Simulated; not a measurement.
# Timings for Li2HF: PBEsol and HSE06

The system is a periodic cell of composition Li2HF. A run at the HSE06 level (64 atoms, 1×1×1 shifted k mesh) took 12 s, on one NVIDIA GB300 GPU and 8 threads of an Arm Neoverse V2. Every run below took under a minute.

Cell: 64 atoms, space group P1, edges of 8.013 Å, angles of 90°, 8.04 Å³ per atom. Single point with forces, populations and analysis of states, run with an electronic-structure code. Settings: plane waves to 420 eV with PAW; a 1×1×1 shifted k mesh; no spin polarisation; symmetry off. HSE06 took 12 s on one NVIDIA GB300 GPU and 8 threads of an Arm Neoverse V2. Result: gap 6.83 eV, largest force 0.025 eV/Å.

Starting cell: 64 atoms, space group P1, edges of 7.988 Å, angles of 90°, 7.96 Å³ per atom. Relaxation of the atoms and part of the cell, computed with an electronic-structure code. Further output: populations. Settings: plane waves to 420 eV with PAW; a 1×1×1 shifted k mesh; no spin polarisation; symmetry off. PBEsol took 6.3 s on one NVIDIA GB300 GPU and 8 threads of an Arm Neoverse V2. Result: relaxed volume 8.04 Å³/atom, gap 5.39 eV.

The HSE06 run was launched with `dft run in.yaml --threads 8 --pin off --max-ram 118750MiB --runs-dir r --events-out ev --progress --plain --backend cuda --devices 0,`.

Each time is the wall time of a single run on a shared host, where other jobs can slow it. Other jobs may have used the GPU too. The program was a development build of December 2026, and later builds may differ in speed. Gaps are read on the k mesh, which can miss the band edges. The 1×1×1 mesh is coarse, and a denser one would cost more. Results belong to these settings; their convergence is not shown here.
